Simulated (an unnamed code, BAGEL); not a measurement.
# Timings for Si2H3ClF: r²SCAN, B3LYP and more

Si2H3ClF has 7 atoms, and is taken here with a charge of +1 and with spin multiplicity 1. A run at the B3LYP/cc-pVDZ level (83 basis functions) needed 9.3 s in BAGEL, on 1 thread of an AMD EPYC 9B14 (Zen 4). Every run below took under ten seconds.

Neighbour distances: Si–Cl 2.06 Å, Si–Si 2.34 Å, Si–F 1.61 Å, Si–H 1.48 to 1.49 Å. Single points, computed with BAGEL 1.2.2. Settings: cc-pVDZ (83 functions); density fitting with qzvpp-jkfit. Each run used 1 thread of an AMD EPYC 9B14 (Zen 4).
- HF: 1.6 s; energy −1138.30566 hartree, HOMO–LUMO gap 9.53 eV
- B3LYP: 9.3 s; energy −1140.61616 hartree, HOMO–LUMO gap 2.82 eV
- PBE0: 8.4 s; energy −1140.07171 hartree, HOMO–LUMO gap 3.27 eV

No ratio to HF is drawn for B3LYP or PBE0, because of a very short run.

Another geometry was used too. Neighbour distances: Si–Cl 1.98 Å, Si–Si 2.42 Å, Si–F 1.59 Å, Si–H 1.46 to 1.47 Å. Single point, computed with the unnamed code. Settings: def2-SVP (83 functions); no search from other starts. r²SCAN-D4 took 1.4 s on 2 threads of an Intel Xeon Platinum 8259CL (Cascade Lake). Result: energy −1140.05238 hartree, HOMO–LUMO gap 3.35 eV.

The B3LYP/cc-pVDZ run was launched with `BAGEL_NUM_THREADS=1 BAGEL dft.json > dft.out`.

Times are wall-clock times, each measured once on a shared host, where other jobs can slow it. The times of the unnamed code are those of a development build of December 2026. The results hold for the settings shown, and need not be converged.
